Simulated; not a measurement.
# The cost of calculations on Ta4Ru4

The system is a slab of composition Ta4Ru4. A run at the r²SCAN level (8 atoms, 11×11×1 k mesh) finished in 34 s, on 2 threads of an Arm Neoverse V2. Every run below took under ten minutes.

Cell: 8 atoms, edges of 3.174, 3.174 and 26.108 Å, angles of 90°. Single points with forces and stress, run with an electronic-structure code. Settings: no spin polarisation. Each one ran with 2 threads of an Arm Neoverse V2.
- LDA (plane waves to 420 eV with PAW; 11×11×1 mesh; also fields on a grid): 26 s; no gap, largest force 3.406 eV/Å
- PBE (plane waves to 420 eV with PAW; 11×11×3 mesh): 34 s; no gap, largest force 2.807 eV/Å
- r²SCAN (plane waves to 500 eV with PAW; 11×11×1 mesh): 34 s; no gap, largest force 3.151 eV/Å

No ratio to PBE is drawn for r²SCAN, since the runs differ in settings. The forces show that the atoms are well away from equilibrium.

Another structure of this composition, at the start: 8 atoms, edges of 3.155, 3.155 and 26.042 Å, angles of 90°. Relaxation of the atoms, run with an electronic-structure code. Further output: fields on a grid. Settings: plane waves to 500 eV with PAW; an 11×11×1 k mesh; no spin polarisation. r²SCAN took 5.5 min on 2 threads of an Intel Xeon Platinum 8488C (Sapphire Rapids). Result: no gap.

The r²SCAN (single point) run was launched with `dft run input.yaml --threads 2 --pin off --max-ram 5120MiB --backend cpu --events-out ev --progress --plain --runs-dir out`.

Each time is the wall time of a single run on a host shared with other jobs, which makes it rough. The program was a development build of December 2026, and later builds may differ in speed. Results belong to these settings; their convergence is not shown here.
